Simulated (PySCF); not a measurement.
# C5H13NSi at 3 levels of theory: results, times and hardware

C5H13NSi (SMILES CC1([SiH2]N)CCC1) has 20 atoms, and is taken here as neutral and with spin multiplicity 1. An NMR calculation at the PBE0/pcSseg-1 level (191 basis functions) took 25 s in PySCF, on 1 thread of an Arm Neoverse V2. Every run below took under a minute.

Neighbour distances include: Si–N 1.72 Å, Si–C 1.90 Å, C–C 1.52 to 1.54 Å, Si–H 1.46 to 1.48 Å. NMR calculations with field gradients, computed with PySCF 2.14.0 (with in-house routines). Settings: density fitting. Each one ran with 1 thread of an Arm Neoverse V2.

| Method | Basis | Mean C shielding (ppm) | Mean H shielding (ppm) | HOMO–LUMO gap (eV) | Wall time | Notes |
| --- | --- | --- | --- | --- | --- | --- |
| BLYP | STO-3G (52 functions) | 201.4 | 32.19 | 8.53 | 8.4 s |  |
| revPBE | def2-SVPD (248 functions) | 166.5 | 29.90 | 5.69 | 32 s | continuum solvent, chloroform |
| PBE0 | pcSseg-1 (191 functions) | 160.7 | 29.84 | 8.10 | 25 s |  |

No ratio to BLYP/STO-3G is drawn for PBE0/pcSseg-1, since the runs differ in settings.

Each time is the wall time of a single run on a host shared with other jobs, which makes it rough. The results hold for the settings shown, and need not be converged.
